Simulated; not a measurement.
# Timings for C4H4Cl2O2: HF and r²SCAN

C4H4Cl2O2 (SMILES COC(Cl)=CC(=O)Cl) has 12 atoms, and is taken here as neutral and with spin multiplicity 1. A run at the r²SCAN-D4/def2-SVP level (140 basis functions) finished in 1.9 s, on 4 threads of an Arm Neoverse V2. Every run below took under ten seconds.

Neighbour distances: C–Cl 1.73 to 1.78 Å, C–O 1.19 to 1.42 Å, C–C 1.35 to 1.44 Å, C–H 1.08 to 1.09 Å. Single points, computed with an electronic-structure code. Hardware for each run: 4 threads of an Arm Neoverse V2.

| Method | Basis | Energy (hartree) | Wall time | Notes |
| --- | --- | --- | --- | --- |
| r²SCAN-D4 | def2-SVP (140 functions) | −1224.92275 | 1.9 s | no search from other starts |
| HF | STO-3G (52 functions) | −1208.73236 | 0.22 s |  |

No ratio is drawn from the two times, since the runs differ in settings.

The r²SCAN-D4/def2-SVP run was launched with `dft run input.yaml --threads 4 --pin off --max-ram 7830MiB --events-out events.jsonl --progress --plain --runs-dir runs`.

Each time is the wall time of a single run on a shared host, where other jobs can slow it. The program was a development build of December 2026, and later builds may differ in speed. Unless noted, its times include a search for a lower state from other starts. The results hold for the settings shown, and need not be converged.
